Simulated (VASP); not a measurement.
# In6Al2As2P6 at 2 levels of theory: results, times and hardware

The system is an interface cell of composition In6Al2As2P6. A run at the HSE06 level (16 atoms, 4×3×1 k mesh) finished in 16 min in VASP, on one NVIDIA H100 GPU and 4 MPI ranks on an AMD EPYC 7R13 (Zen 3).

Cell: 16 atoms, edges of 4.012, 5.674 and 16.791 Å, angles of 90°. Single points with forces and stress, run with VASP 6.6.1. Settings: plane waves to 400 eV with PAW (Al, As, In_d, P); no spin polarisation.
- PBEsol (6×4×2 mesh; also fields on a grid): 6.4 min with 1 MPI rank on an AMD EPYC (Zen 5); gap 0.83 eV, largest force 0.023 eV/Å
- HSE06 (4×3×1 mesh; PRECFOCK = Fast): 16 min on one NVIDIA H100 GPU and 4 MPI ranks on an AMD EPYC 7R13 (Zen 3); gap 1.74 eV, largest force 0.054 eV/Å

No cost ratio is given, since the runs differ in hardware and settings. The time of HSE06 includes a first step with PBE, which took 42 s. A busy host probably lengthened the run of HSE06.

Each step of the HSE06 run was launched with `mpirun -np 4 vasp_std > vasp.out`.

Each time is the wall time of a single run on a host shared with other jobs, which makes it rough. Other jobs may have used the GPU too. Gaps lie between the cell's highest filled and lowest empty level on the k mesh. The results hold for the settings shown, and need not be converged.
